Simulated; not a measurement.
Timings for Bi3S3: PBE, CCSD(T) and more

Bi3S3 has 6 atoms, and is taken here with a charge of +1 and with spin multiplicity 1. A run at the CCSD(T)/def2-SVP level (132 basis functions) took 56 s, on 4 threads of an Arm Neoverse N1, building on an earlier run. Every run below took under a minute.

Neighbour distances: Bi–Bi 3.06 Å, Bi–S 2.48 to 2.62 Å. Single points, computed with an electronic-structure code. Settings: no search from other starts; core potential; started from an earlier run. Each one ran with 4 threads of an Arm Neoverse N1.

Method        Basis                      Energy (hartree)  Correlation energy (hartree)  HOMO–LUMO gap (eV)  Wall time  Notes
BLYP-D4       def2-TZVP (261 functions)  −1838.46253       –                             1.39                7.5 s
PBE-D4        def2-TZVP (261 functions)  −1838.10906       –                             1.43                9.0 s      also forces
r²SCAN-D4     def2-TZVP (261 functions)  −1838.71947       –                             1.57                20 s
CAM-B3LYP-D4  def2-TZVP (261 functions)  −1838.41952       –                             4.43                20 s
PBE0-D4       def2-TZVP (261 functions)  −1838.09331       –                             2.65                23 s
PBE-QIDH      def2-TZVP (261 functions)  −1837.13646       –                             –                   27 s       27 frozen orbitals
MP2           def2-TZVP (261 functions)  −1835.03519       −1.79872                      –                   23 s       27 frozen orbitals
CCSD(T)       def2-SVP (132 functions)   −1833.58126       −0.78721                      –                   56 s       27 frozen orbitals

No ratio to PBE-D4/def2-TZVP is drawn for the higher levels, since the runs differ in settings.

The CCSD(T)/def2-SVP run was launched with:
    dft run in.yaml --threads 4 --pin off --events-out ev --progress --plain --max-ram 4787MiB

Each time is the wall time of a single run on a shared host, where other jobs can slow it. The times of the program are those of a development build of December 2026. The results hold for the settings shown, and need not be converged.
